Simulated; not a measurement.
# Timings for ZnSi: PBE, CCSDT(Q) and more

ZnSi has 2 atoms, and is taken here as neutral and with spin multiplicity 5, which need not be its ground state. A run at the CCSDT(Q)/def2-SVP level (49 basis functions) finished in 16 s, on 1 thread of an Intel Xeon 6975P-C (Granite Rapids). Every run below took under a minute.

Neighbour distances: Zn–Si 2.39 Å. Single points, computed with an electronic-structure code. Settings: def2-SVP (49 functions); unrestricted. Hardware for each run: 1 thread of an Intel Xeon 6975P-C (Granite Rapids).

| Method | Energy (hartree) | Correlation energy (hartree) | Dipole (D) | Wall time | Notes |
| --- | --- | --- | --- | --- | --- |
| PBE | −2067.94577 | – | – | 0.69 s |  |
| B97M-V | −2067.93421 | – | – | 3.0 s |  |
| r²SCAN | −2068.33340 | – | 2.17 | 2.2 s | also forces |
| HF | −2066.29511 | – | – | 0.39 s |  |
| B3LYP | −2068.42954 | – | – | 1.0 s |  |
| ωB97M-V | −2068.24403 | – | 2.31 | 4.3 s | also forces |
| ωB97X-V | −2068.13397 | – | – | 3.3 s |  |
| B2PLYP | −2067.90690 | – | – | 1.1 s | 14 frozen orbitals |
| RPA@PBE | −2066.72624 | −0.45294 | – | 0.90 s | 14 frozen orbitals |
| CCSD(T) | −2066.62288 | −0.32776 | – | 2.8 s | 14 frozen orbitals; also forces |
| CCSDT(Q) | −2066.62232 | −0.32720 | – | 16 s | 14 frozen orbitals |

No ratio to PBE is drawn for the higher levels, because of different settings or searches for a lower state. CCSDT(Q) lies 0.56 millihartree above CCSD(T).

The CCSDT(Q) run was launched with `dft run in.yaml --threads 1 --pin off --events-out ev --progress --plain --max-ram 2393MiB`.

Times are wall-clock times, each measured once on a host shared with other jobs, which makes it rough. The times of the program are those of a development build of December 2026. Unless noted, its times include a search for a lower state from other starts. The results hold for the settings shown, and need not be converged.
